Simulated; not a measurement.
# How long does CCSD(T) take for C4H8OSi2?

C4H8OSi2 (SMILES OC1=C([SiH3])[SiH2]C=C1) has 15 atoms, and is taken here as neutral and with spin multiplicity 1. A run at the CCSD(T)/def2-SVP level (146 basis functions) finished in 59 s, on 2 threads of an Arm Neoverse V1. Every run below took under a minute.

Neighbour distances include: Si–C 1.85 to 1.89 Å, C–O 1.35 Å, C–C 1.35 to 1.49 Å, Si–H 1.49 to 1.50 Å. Single points, run with an electronic-structure code. Each run used 2 threads of an Arm Neoverse V1.

| Method | Basis | Energy (hartree) | Correlation energy (hartree) | Wall time | Notes |
| --- | --- | --- | --- | --- | --- |
| MP2 | def2-TZVPP (351 functions) | −810.05341 | −1.11131 | 24 s | 15 frozen orbitals |
| CCSD(T) | def2-SVP (146 functions) | −809.47451 | −1.00105 | 59 s | 15 frozen orbitals |

No ratio is drawn from the two times, since the runs differ in settings.

Another geometry was used too. Neighbour distances include: Si–C 1.87 to 1.89 Å, C–O 1.35 Å, C–C 1.33 to 1.46 Å, Si–H 1.46 to 1.48 Å. Single point, computed with an electronic-structure code. Settings: def2-SVP (146 functions); no search from other starts. r²SCAN-D4 took 5.1 s on 2 threads of an Arm Neoverse V1. Result: energy −810.87882 hartree, HOMO–LUMO gap 3.41 eV.

The CCSD(T)/def2-SVP run was launched with `dft run input.yaml --threads 2 --pin off --max-ram 5220MiB --events-out events.jsonl --progress --plain --runs-dir runs`.

Each time is the wall time of a single run on a shared host, where other jobs can slow it. The program was a development build of December 2026, and later builds may differ in speed. Unless noted, its times include a search for a lower state from other starts. The results hold for the settings shown, and need not be converged.
